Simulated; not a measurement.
# The cost of calculations on GePNH6F

GePNH6F has 10 atoms, and is taken here with a charge of +1 and with spin multiplicity 1. A run at the r²SCAN-D4/def2-SVP level (108 basis functions) took 0.86 s, on 2 threads of an Intel Xeon 6975P-C (Granite Rapids). Every run below took under ten seconds.

Neighbour distances include: Ge–F 1.92 Å, P–N 1.63 Å, Ge–H 1.66 Å, P–H 1.37 to 1.38 Å. No bond of normal length joins GeHF and PNH5, which come within 2.35 Å. Single points, computed with an electronic-structure code. Each run used 2 threads of an Intel Xeon 6975P-C (Granite Rapids).
- r²SCAN-D4 (def2-SVP, 108 functions; no search from other starts): 0.86 s; energy −2575.69586 hartree, HOMO–LUMO gap 3.02 eV
- HF (STO-3G, 43 functions): 0.14 s; energy −2543.64919 hartree

No cost ratio is given, since the runs differ in settings.

The r²SCAN-D4/def2-SVP run was launched with `dft run input.yaml --threads 2 --pin off --max-ram 4350MiB --events-out events.jsonl --progress --plain --runs-dir runs`.

Times are wall-clock times, each measured once on a shared host, where other jobs can slow it. The program was a development build of December 2026, and later builds may differ in speed. Unless noted, its times include a search for a lower state from other starts. Results belong to these settings; their convergence is not shown here.
